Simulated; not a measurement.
# C3H7Be: results and run times by method

C3H7Be (SMILES [BeH][CH2]C[CH2]) has 11 atoms, and is taken here as neutral and with spin multiplicity 2. A run at the r²SCAN-D4/def2-SVP level (86 basis functions) finished in 1.7 s, on 2 threads of an Intel Xeon Platinum 8488C (Sapphire Rapids). Every run below took under ten seconds.

Neighbour distances: C–C 1.47 to 1.57 Å, Be–C 1.72 Å, C–H 1.07 to 1.10 Å, Be–H 1.28 Å. Single points, run with an electronic-structure code. Settings: unrestricted. Each run used 2 threads of an Intel Xeon Platinum 8488C (Sapphire Rapids).
- r²SCAN-D4 (def2-SVP, 86 functions; no search from other starts): 1.7 s; energy −132.99227 hartree
- HF (STO-3G, 27 functions): 0.16 s; energy −130.65492 hartree

No cost ratio is given, since the runs differ in settings.

The r²SCAN-D4/def2-SVP run was launched with `dft run input.yaml --threads 2 --pin off --max-ram 4350MiB --events-out events.jsonl --progress --plain --runs-dir runs`.

Each time is the wall time of a single run on a host shared with other jobs, which makes it rough. The times of the program are those of a development build of December 2026. Unless noted, its times include a search for a lower state from other starts. Results belong to these settings; their convergence is not shown here.
